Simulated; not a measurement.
# What PBEsol and r²SCAN cost for La8Ga3Al5O24

The system is a periodic cell of composition La8Ga3Al5O24. A run at the r²SCAN level (40 atoms, 1×1×1 shifted k mesh) needed 2.9 s, on one NVIDIA GB300 GPU and 8 threads of an Arm Neoverse V2.

Cell: 40 atoms, space group P-1, edges of 7.638 Å, angles of 90°, 11.14 Å³ per atom. Single point with forces, populations and analysis of states, run with an electronic-structure code. Settings: plane waves to 500 eV with PAW; a 1×1×1 shifted k mesh; no spin polarisation; symmetry off. r²SCAN took 2.9 s on one NVIDIA GB300 GPU and 8 threads of an Arm Neoverse V2. Result: gap 5.27 eV, largest force 0.148 eV/Å.

Starting cell: 40 atoms, edges of 7.614 Å, angles of 90°, 11.04 Å³ per atom. Relaxation of the atoms and part of the cell, run with an electronic-structure code. Further output: populations. Settings: plane waves to 420 eV with PAW; a 1×1×1 shifted k mesh; no spin polarisation; symmetry off. PBEsol took 14 s on one NVIDIA GB300 GPU and 8 threads of an Arm Neoverse V2. Result: relaxed volume 11.14 Å³/atom, gap 4.64 eV.

The r²SCAN run was launched with `dft run in.yaml --threads 8 --pin off --max-ram 118750MiB --runs-dir r --events-out ev --progress --plain --backend cuda --devices 0,`.

Times are wall-clock times, each measured once on a shared host, where other jobs can slow it. Other jobs may have used the GPU too. The program was a development build of December 2026, and later builds may differ in speed. Gaps are read on the k mesh, which can miss the band edges. The 1×1×1 mesh is coarse, and a denser one would cost more. The results hold for the settings shown, and need not be converged.
